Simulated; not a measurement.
C4H6BBrO2 at 3 levels of theory: results, times and hardware

C4H6BBrO2 (SMILES CC1=CC=[O+][BH-](Br)O1) has 14 atoms, and is taken here as neutral and with spin multiplicity 1. A run at the CCSD(T)/def2-SVP level (160 basis functions) finished in 88 s, on 4 threads of an Arm Neoverse V1.

Neighbour distances include: B–Br 2.04 Å, C–O 1.28 to 1.29 Å, B–O 1.51 Å, C–C 1.39 to 1.49 Å. Single points, run with an electronic-structure code. Each one ran with 4 threads of an Arm Neoverse V1.

Method   Basis                       Energy (hartree)  Correlation energy (hartree)  Wall time  Notes
MP2      def2-TZVPP (349 functions)  −2903.49000       −1.47914                      14 s       16 frozen orbitals
CCSD(T)  def2-SVP (160 functions)    −2902.60918       −1.29150                      88 s       16 frozen orbitals

No ratio is drawn from the two times, since the runs differ in settings.

Another geometry was used too. Neighbour distances include: B–Br 1.99 Å, C–O 1.27 to 1.28 Å, B–O 1.50 to 1.51 Å, C–C 1.38 to 1.49 Å. Single point, run with an electronic-structure code. Settings: def2-SVP (160 functions); no search from other starts. r²SCAN-D4 took 2.6 s on 4 threads of an Arm Neoverse V1. Result: energy −2904.83675 hartree.

The CCSD(T)/def2-SVP run was launched with:
    dft run input.yaml --threads 4 --pin off --max-ram 7830MiB --events-out events.jsonl --progress --plain --runs-dir runs

Each time is the wall time of a single run on a host shared with other jobs, which makes it rough. The times of the program are those of a development build of December 2026. Unless noted, its times include a search for a lower state from other starts. Results belong to these settings; their convergence is not shown here.
